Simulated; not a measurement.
# What PBE and B3LYP cost for C12H24O18Sn6

C12H24O18Sn6 has 60 atoms, and is taken here with a charge of −1 and with spin multiplicity 2. A run at the B3LYP-D4/def2-SVP level (696 basis functions) finished in 8.0 s, on one NVIDIA H100 GPU and 4 threads of an AMD EPYC 7R13 (Zen 3), building on an earlier run. Every run below took under ten seconds.

Neighbour distances include: Sn–Sn 3.26 Å, Sn–O 2.13 to 2.20 Å, C–O 1.27 Å, C–C 1.51 Å. Single points, run with an electronic-structure code. Settings: def2-SVP (696 functions); unrestricted; no search from other starts; density fitting; core potential. Hardware for each run: one NVIDIA H100 GPU and 4 threads of an AMD EPYC 7R13 (Zen 3).

| Method | Energy (hartree) | Wall time | Notes |
| --- | --- | --- | --- |
| PBE-D4 | −3108.93492 | 6.5 s | started from an earlier run |
| B3LYP-D4 | −3111.37001 | 8.0 s | started from an earlier run |
| PBE0-D4 | −3108.96025 | 9.0 s |  |

No ratio to PBE-D4 is drawn for B3LYP-D4 or PBE0-D4, because of different settings or a start from an earlier run. The highest filled level lies above zero in at least one run, where the extra charge is then held only by the finite basis.

The B3LYP-D4 run was launched with `dft run in.yaml --threads 4 --pin off --events-out ev --progress --plain --max-ram 46080MiB --backend cuda --devices 0, --max-vram 37GiB`.

Times are wall-clock times, each measured once on a host shared with other jobs, which makes it rough. Other jobs may have used the GPU too. The program was a development build of December 2026, and later builds may differ in speed. Results belong to these settings; their convergence is not shown here.
